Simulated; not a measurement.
LiAlOF2 at 6 levels of theory: results, times and hardware

LiAlOF2 (SMILES [Li][O][Al]([F])[F]) has 5 atoms, and is taken here as neutral and with spin multiplicity 1. A run at the CCSD(T)/def2-TZVPP level (154 basis functions) needed 9.5 s, on 2 threads of an Arm Neoverse V2. Every run below took under ten seconds.

Neighbour distances: Al–F 1.65 Å, Al–O 1.64 Å, Li–O 1.63 Å. Single points, run with an electronic-structure code. Settings: def2-TZVPP (154 functions). Each run used 2 threads of an Arm Neoverse V2.

Method     Energy (hartree)  Correlation energy (hartree)  HOMO–LUMO gap (eV)  Wall time  Notes
PBE-D4     −524.83046        –                             –                   1.7 s
r²SCAN-D4  −525.11148        –                             –                   2.6 s
B3LYP-D4   −525.29361        –                             –                   1.6 s
PBE0-D4    −524.85091        –                             6.16                1.5 s
ωB97M-V    −525.17504        –                             –                   6.0 s
CCSD(T)    −524.38803        −0.88153                      –                   9.5 s      8 frozen orbitals

At the same numerical settings on the same kind of machine, r²SCAN-D4 took about 1.5 times as long as PBE-D4, ωB97M-V about 3.6 times and CCSD(T) about 5.7 times.

The CCSD(T) run was launched with:
    dft run in.yaml --threads 2 --pin off --events-out ev --progress --plain --max-ram 4352MiB

Each time is the wall time of a single run on a host shared with other jobs, which makes it rough. The times of the program are those of a development build of December 2026. Unless noted, its times include a search for a lower state from other starts. Results belong to these settings; their convergence is not shown here.
